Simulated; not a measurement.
# Timings for CdSiP2: PBE and HSE06

The system is a periodic cell of composition CdSiP2. A run at the HSE06 level (64 atoms, 1×1×1 k mesh) took 78 s, on one NVIDIA H100 GPU and 2 threads of an AMD EPYC 7R13 (Zen 3). Every run below took under five minutes.

Cell: 64 atoms, space group P1, edges of 11.289, 11.289 and 10.501 Å, angles of 90°, 20.91 Å³ per atom. Single points with forces, populations and analysis of states, computed with an electronic-structure code. Settings: plane waves to 420 eV with PAW; a 1×1×1 k mesh; no spin polarisation. Each run used one NVIDIA H100 GPU and 2 threads of an AMD EPYC 7R13 (Zen 3).
- PBE (also fields on a grid): 12 s; gap 1.26 eV, largest force 3.923 eV/Å
- HSE06: 78 s; gap 1.92 eV, largest force 4.085 eV/Å

No cost ratio is given, since the runs differ in settings. From PBE to HSE06 the gap goes from 1.26 to 1.92 eV. The forces show that the atoms are well away from equilibrium.

The HSE06 run was launched with `dft run in.yaml --threads 2 --pin off --max-ram 20900MiB --runs-dir r --events-out ev --progress --plain --backend cuda --devices 0, --max-vram 18GiB`.

Each time is the wall time of a single run on a host shared with other jobs, which makes it rough. Other jobs may have used the GPU too. The program was a development build of December 2026, and later builds may differ in speed. Gaps are read on the k mesh, which can miss the band edges. The results hold for the settings shown, and need not be converged.
